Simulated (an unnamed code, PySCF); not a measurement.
# C3H10SSi at 4 levels of theory: results, times and hardware

C3H10SSi (SMILES CCCS[SiH3]) has 15 atoms, and is taken here as neutral and with spin multiplicity 1. A run at the CCSD(T)/def2-SVP level (128 basis functions) took 19 s in the unnamed code, on 2 threads of an Arm Neoverse V1.

Neighbour distances include: Si–S 2.14 Å, C–S 1.84 Å, C–C 1.52 Å, Si–H 1.49 to 1.50 Å. Single points, run with the unnamed code. Hardware for each run: 2 threads of an Arm Neoverse V1.

| Method | Basis | Energy (hartree) | Correlation energy (hartree) | Wall time | Notes |
| --- | --- | --- | --- | --- | --- |
| MP2 | def2-TZVPP (317 functions) | −806.81435 | −0.83840 | 12 s | 13 frozen orbitals |
| CCSD(T) | def2-SVP (128 functions) | −806.37591 | −0.77013 | 19 s | 13 frozen orbitals |

No ratio is drawn from the two times, since the runs differ in settings.

Another geometry was used too. Neighbour distances include: Si–S 2.14 Å, C–S 1.83 Å, C–C 1.52 Å, Si–H 1.45 to 1.46 Å. NMR calculation, run with PySCF 2.14.0 (with in-house routines). Settings: 6-311+G(2d,p) (211 functions); density fitting; WP04. Result: mean C shielding 151.3 ppm, mean H shielding 29.87 ppm, HOMO–LUMO gap 6.36 eV.

Neighbour distances include: Si–S 2.14 Å, C–S 1.83 Å, C–C 1.52 Å, Si–H 1.45 to 1.46 Å. Single point, computed with the unnamed code. Settings: def2-SVP (128 functions); no search from other starts. r²SCAN-D4 took 3.3 s on 2 threads of an Arm Neoverse V1. Result: energy −807.60282 hartree.

The CCSD(T)/def2-SVP run was launched with `dft run input.yaml --threads 2 --pin off --max-ram 4350MiB --events-out events.jsonl --progress --plain --runs-dir runs`.

Each time is the wall time of a single run on a shared host, where other jobs can slow it. The unnamed code was a development build of December 2026, and later builds may differ in speed. Unless noted, its times include a search for a lower state from other starts. The results hold for the settings shown, and need not be converged.
